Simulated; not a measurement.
# How long does PBE0 take for Al4Te6?

Al4Te6 has 10 atoms, and is taken here with a charge of +1 and with spin multiplicity 2. A run at the PBE0-D4/def2-SVP level (228 basis functions) took 72 s, on 4 threads of an Arm Neoverse V1. Every run below took under five minutes.

Neighbour distances: Te–Te 3.31 Å, Al–Te 2.47 to 2.77 Å, Al–Al 2.90 to 2.97 Å. Single points, computed with an electronic-structure code. Settings: def2-SVP (228 functions); unrestricted; no search from other starts; core potential. Hardware for each run: 4 threads of an Arm Neoverse V1.

| Method | Energy (hartree) | Wall time | Notes |
| --- | --- | --- | --- |
| PBE-D4 | −2577.17672 | 33 s | started from an earlier run |
| PBE0-D4 | −2577.36430 | 72 s |  |
| r²SCAN0-D4 | −2578.06801 | 2.2 min | started from an earlier run |

No ratio to PBE-D4 is drawn for PBE0-D4 or r²SCAN0-D4, because of different settings or a start from an earlier run.

The PBE0-D4 run was launched with `dft run in.yaml --threads 4 --pin off --events-out ev --progress --plain --max-ram 6963MiB`.

Times are wall-clock times, each measured once on a shared host, where other jobs can slow it. The program was a development build of December 2026, and later builds may differ in speed. The results hold for the settings shown, and need not be converged.
